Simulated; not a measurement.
# C2H6Cl4N2Sn2: results and run times by method

C2H6Cl4N2Sn2 has 16 atoms, and is taken here with a charge of −1 and with spin multiplicity 2. A run at the PBE0-D4/def2-TZVP level (408 basis functions) took 9.0 s, on one NVIDIA H100 GPU and 2 threads of an AMD EPYC 7R13 (Zen 3). Every run below took under five minutes.

Neighbour distances include: Sn–Sn 3.02 Å, Sn–Cl 2.34 to 2.35 Å, Sn–N 2.04 Å, C–N 1.45 Å. Single points, computed with an electronic-structure code. Settings: def2-TZVP (408 functions); unrestricted; no search from other starts; density fitting; core potential. Each run used one NVIDIA H100 GPU and 2 threads of an AMD EPYC 7R13 (Zen 3).
- PBE-D4 (started from an earlier run): 9.5 s; energy −2458.15089 hartree
- PBE0-D4: 9.0 s; energy −2458.31728 hartree

No ratio is drawn from the two times, since the runs differ in settings. The highest filled level lies above zero in at least one run, where the extra charge is then held only by the finite basis.

The starting geometry is the same as above. Geometry optimisation, run with an electronic-structure code. Settings: def2-SVP (210 functions); unrestricted; no search from other starts; core potential. r²SCAN-D4 took 2.9 min on one NVIDIA H100 GPU and 2 threads of an AMD EPYC 7R13 (Zen 3). Result: energy −2458.20719 hartree.

The PBE0-D4/def2-TZVP run was launched with `dft run in.yaml --threads 2 --pin off --events-out ev --progress --plain --max-ram 32768MiB --backend cuda --devices 0, --max-vram 18GiB`.

Each time is the wall time of a single run on a host shared with other jobs, which makes it rough. Other jobs may have used the GPU too. The program was a development build of December 2026, and later builds may differ in speed. The results hold for the settings shown, and need not be converged.
